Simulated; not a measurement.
Nb3S4 at 9 levels of theory: results, times and hardware

Nb3S4 has 7 atoms, and is taken here with a charge of +1 and with spin multiplicity 1. A run at the CCSD(T)/def2-SVP level (165 basis functions) finished in 3.4 min, on 4 threads of an Arm Neoverse V2, building on an earlier run. Every run below took under five minutes.

Neighbour distances: Nb–Nb 2.33 to 2.94 Å, Nb–S 2.26 to 2.55 Å. Single points, computed with an electronic-structure code. Settings: no search from other starts. Each one ran with 4 threads of an Arm Neoverse V2.

Method      Basis                      Energy (hartree)  Correlation energy (hartree)  HOMO–LUMO gap (eV)  Wall time  Notes
PBE-D4      def2-TZVP (268 functions)  −1763.27977       –                             0.22                8.5 s      core potential; started from an earlier run; also forces
r²SCAN-D4   def2-TZVP (268 functions)  −1763.84008       –                             0.41                18 s       core potential; started from an earlier run
HF          STO-3G (117 functions)     −12721.05125      –                             7.72                6.0 s
PBE0-D4     def2-TZVP (268 functions)  −1763.25406       –                             1.79                18 s       core potential; started from an earlier run
r²SCANh-D4  def2-TZVP (268 functions)  −1763.76122       –                             1.01                22 s       core potential; started from an earlier run
ωB97X-V     def2-TZVP (268 functions)  −1763.40966       –                             5.79                45 s       core potential; started from an earlier run
PBE-QIDH    def2-TZVP (268 functions)  −1762.69732       –                             –                   28 s       20 frozen orbitals; core potential; started from an earlier run
MP2         def2-TZVP (268 functions)  −1761.24333       −1.99075                      –                   32 s       20 frozen orbitals; core potential; started from an earlier run
CCSD(T)     def2-SVP (165 functions)   −1760.25546       −1.60761                      –                   3.4 min    20 frozen orbitals; core potential; started from an earlier run

No ratio to PBE-D4/def2-TZVP is drawn for the higher levels, since the runs differ in settings. The T1 diagnostic reaches 0.054, so coupled cluster is less dependable here than usual.

The CCSD(T)/def2-SVP run was launched with:
    dft run in.yaml --threads 4 --pin off --events-out ev --progress --plain --max-ram 4787MiB

Times are wall-clock times, each measured once on a host shared with other jobs, which makes it rough. The times of the program are those of a development build of December 2026. The results hold for the settings shown, and need not be converged.
